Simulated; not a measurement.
# Timings for C2H6AlFO: LDA and revPBE0

C2H6AlFO has 11 atoms, and is taken here with a charge of −1 and with spin multiplicity 2. A run at the revPBE0-D3(BJ)/x2c-TZVPPall level (250 basis functions) needed 10 s, on 4 threads of an Arm Neoverse V1.

Neighbour distances include: Al–O 1.97 Å, Al–C 1.97 Å, C–F 1.37 Å, C–O 1.49 Å. Single point with forces, computed with an electronic-structure code. Settings: def2-TZVPP (250 functions); unrestricted; no search from other starts. LDA took 2.3 s on 4 threads of an Arm Neoverse V1. Result: energy −494.41586 hartree.

Another geometry was used too. Neighbour distances include: Al–O 1.94 Å, Al–C 1.90 Å, C–F 1.39 Å, C–O 1.48 Å. The geometry need not be a minimum. Single point with forces, run with an electronic-structure code. Settings: x2c-TZVPPall (250 functions); unrestricted. revPBE0-D3(BJ) took 10 s on 4 threads of an Arm Neoverse V1. Result: energy −497.82194 hartree.

The revPBE0-D3(BJ)/x2c-TZVPPall run was launched with `dft run in.yaml --threads 4 --pin off --events-out ev --progress --plain --max-ram 10444MiB`.

Each time is the wall time of a single run on a host shared with other jobs, which makes it rough. The times of the program are those of a development build of December 2026. Unless noted, its times include a search for a lower state from other starts. Results belong to these settings; their convergence is not shown here.
